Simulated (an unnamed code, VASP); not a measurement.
# Timings for Al36CN36H2O2: PBE, HSE06 and more

The system is a slab of composition Al36CN36H2O2. A run at the HSE06-D3(BJ) level (77 atoms, 1×1×1 k mesh) took 2.2 min in the unnamed code, on 8 threads of an Intel Xeon at 2.5 GHz (Skylake/Cascade Lake).

Cell: 77 atoms, edges of 9.336, 9.964 and 21.788 Å, angles of 90°. Single points, run with the unnamed code. Settings: a 1×1×1 k mesh; no spin polarisation.

| Method | Basis | Gap (eV) | Largest force (eV/Å) | Wall time | Hardware | Notes |
| --- | --- | --- | --- | --- | --- | --- |
| PBE | PAW, 420 eV | 1.55 | 2.496 | 13 s | 8 threads, Intel Xeon at 2.5 GHz (Skylake/Cascade Lake) | also forces |
| PBEsol | PAW, 420 eV | 1.56 | 2.610 | 14 s | 8 threads, Intel Xeon at 2.5 GHz (Skylake/Cascade Lake) | also forces |
| r²SCAN | PAW, 500 eV | 1.93 | 2.885 | 58 s | 8 threads, Intel Xeon at 2.5 GHz (Skylake/Cascade Lake) | also forces |
| HSE06-D3(BJ) | PAW, 420 eV | 2.63 | – | 2.2 min | 8 threads, Intel Xeon at 2.5 GHz (Skylake/Cascade Lake) |  |
| HSE06-D3(BJ) | PAW, 420 eV | 2.63 | – | 10 s | 1 × NVIDIA H100 + 4 threads, AMD EPYC 7R13 (Zen 3) |  |

No ratio to PBE is drawn for r²SCAN, HSE06-D3(BJ) (CPU) or HSE06-D3(BJ) (GPU), since the runs differ in hardware or settings. The gap is 1.08 eV wider with HSE06-D3(BJ) (CPU) than with PBE. The forces show that the atoms are well away from equilibrium. A busy host probably lengthened the run of HSE06-D3(BJ) (GPU).

The cell is the same as above. Single points with forces and stress, computed with VASP 6.6.1. Settings: a 1×1×1 k mesh; no spin polarisation.

| Method | Basis | Gap (eV) | Largest force (eV/Å) | Hardware | Notes |
| --- | --- | --- | --- | --- | --- |
| PBE-D4 | PAW (Al, C, H, N, O), 520 eV | 1.55 | 2.601 | 1 MPI rank, AMD EPYC (Zen 5) |  |
| r²SCAN+rVV10 | PAW (Al, C, H, N, O), 580 eV | 1.89 | 2.860 | 1 MPI rank, AMD EPYC (Zen 5) |  |
| HSE06-D3(BJ) | PAW (Al, C, H, N, O), 520 eV | 2.64 | 3.163 | 1 × NVIDIA H100 + 4 MPI ranks, AMD EPYC 7R13 (Zen 3) | PRECFOCK = Fast |

The gap is 1.09 eV wider with HSE06-D3(BJ) than with PBE-D4. The forces show that the atoms are well away from equilibrium.

The HSE06-D3(BJ) (unnamed code, CPU) run was launched with `dft run input.yaml --threads 8 --pin off --max-ram 15360MiB --backend cpu --events-out ev --progress --plain --runs-dir out`.

Each time is the wall time of a single run on a shared host, where other jobs can slow it. Other jobs may have used the GPU too. The times of the unnamed code are those of a development build of December 2026. Gaps lie between the cell's highest filled and lowest empty level on the k mesh. The results hold for the settings shown, and need not be converged.
